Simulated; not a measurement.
# C3H6N3NiO3S3 at 6 levels of theory: results, times and hardware

C3H6N3NiO3S3 has 19 atoms, and is taken here as neutral and with spin multiplicity 4, which need not be its ground state. A run at the PBE0-D4/def2-TZVP level (471 basis functions) finished in 30 s, on one NVIDIA H100 GPU and 2 threads of an AMD EPYC 7R13 (Zen 3). Every run below took under five minutes.

Neighbour distances include: Ni–O 2.18 Å, Ni–N 2.01 Å, C–S 1.61 Å, C–N 1.19 Å. Single points, run with an electronic-structure code. Settings: def2-TZVP (471 functions); unrestricted; no search from other starts; density fitting. Each one ran with one NVIDIA H100 GPU and 2 threads of an AMD EPYC 7R13 (Zen 3).
- PBE-D4 (started from an earlier run): 27 s; energy −3209.81673 hartree
- revPBE-D4 (started from an earlier run): 21 s; energy −3210.69760 hartree
- r²SCAN-D4 (started from an earlier run): 96 s; energy −3210.76307 hartree
- BHLYP-D4 (started from an earlier run): 19 s; energy −3210.74312 hartree
- PBE0-D4: 30 s; energy −3209.86759 hartree
- r²SCAN0-D4 (started from an earlier run): 22 s; energy −3210.59114 hartree

No ratio to PBE-D4 is drawn for the higher levels, because of different settings or a start from an earlier run. A busy host probably lengthened the run of PBE0-D4.

The PBE0-D4 run was launched with `dft run in.yaml --threads 2 --pin off --events-out ev --progress --plain --max-ram 32768MiB --backend cuda --devices 0, --max-vram 18GiB`.

Each time is the wall time of a single run on a shared host, where other jobs can slow it. Other jobs may have used the GPU too. The times of the program are those of a development build of December 2026. The results hold for the settings shown, and need not be converged.
